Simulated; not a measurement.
# How long does CCSDT(Q) take for GeP?

GeP has 2 atoms, and is taken here with a charge of −1 and with spin multiplicity 3, which need not be its ground state. A run at the CCSDT(Q)/aug-cc-pVTZ level (109 basis functions) finished in 46 s, on one NVIDIA H100 GPU and 2 threads of an AMD EPYC 7R13 (Zen 3).

Neighbour distances: Ge–P 2.06 Å. Single points, computed with an electronic-structure code. Settings: aug-cc-pVTZ (109 functions); unrestricted.

| Method | Energy (hartree) | Correlation energy (hartree) | Wall time | Hardware | Notes |
| --- | --- | --- | --- | --- | --- |
| PBE | −2417.90078 | – | 12 s | 1 × NVIDIA H100 + 2 threads, AMD EPYC 7R13 (Zen 3) |  |
| r²SCAN | −2418.33570 | – | 18 s | 1 × NVIDIA H100 + 2 threads, AMD EPYC 7R13 (Zen 3) | also forces |
| HF | −2416.12744 | – | 35 s | 1 thread, AMD EPYC 7R13 (Zen 3) |  |
| B3LYP | −2418.43556 | – | 12 s | 1 × NVIDIA H100 + 2 threads, AMD EPYC 7R13 (Zen 3) |  |
| PBE0 | −2417.97996 | – | 6.0 s | 1 × NVIDIA H100 + 2 threads, AMD EPYC 7R13 (Zen 3) | also forces |
| ωB97M-V | −2418.23397 | – | 8.5 s | 1 × NVIDIA H100 + 2 threads, AMD EPYC 7R13 (Zen 3) | also forces |
| PBE-QIDH | −2417.50730 | – | 8.5 s | 1 × NVIDIA H100 + 2 threads, AMD EPYC 7R13 (Zen 3) | 19 frozen orbitals |
| RPA@PBE | −2416.49314 | −0.39699 | 11 s | 1 × NVIDIA H100 + 2 threads, AMD EPYC 7R13 (Zen 3) | 19 frozen orbitals |
| CCSD(T) | −2416.37843 | −0.25097 | 35 s | 1 × NVIDIA H100 + 2 threads, AMD EPYC 7R13 (Zen 3) | 19 frozen orbitals; also forces |
| CCSDT(Q) | −2416.38628 | −0.25882 | 46 s | 1 × NVIDIA H100 + 2 threads, AMD EPYC 7R13 (Zen 3) | 19 frozen orbitals |

No ratio to PBE is drawn for the higher levels, because of different settings or searches for a lower state. The highest filled level lies above zero in at least one run, where the extra charge is then held only by the finite basis. CCSDT(Q) lies 7.85 millihartree below CCSD(T).

The CCSDT(Q) run was launched with `dft run in.yaml --threads 2 --pin off --events-out ev --progress --plain --max-ram 24576MiB --backend cuda --devices 0, --max-vram 18GiB`.

Times are wall-clock times, each measured once on a host shared with other jobs, which makes it rough. Other jobs may have used the GPU too. The times of the program are those of a development build of December 2026. Unless noted, its times include a search for a lower state from other starts. Results belong to these settings; their convergence is not shown here.
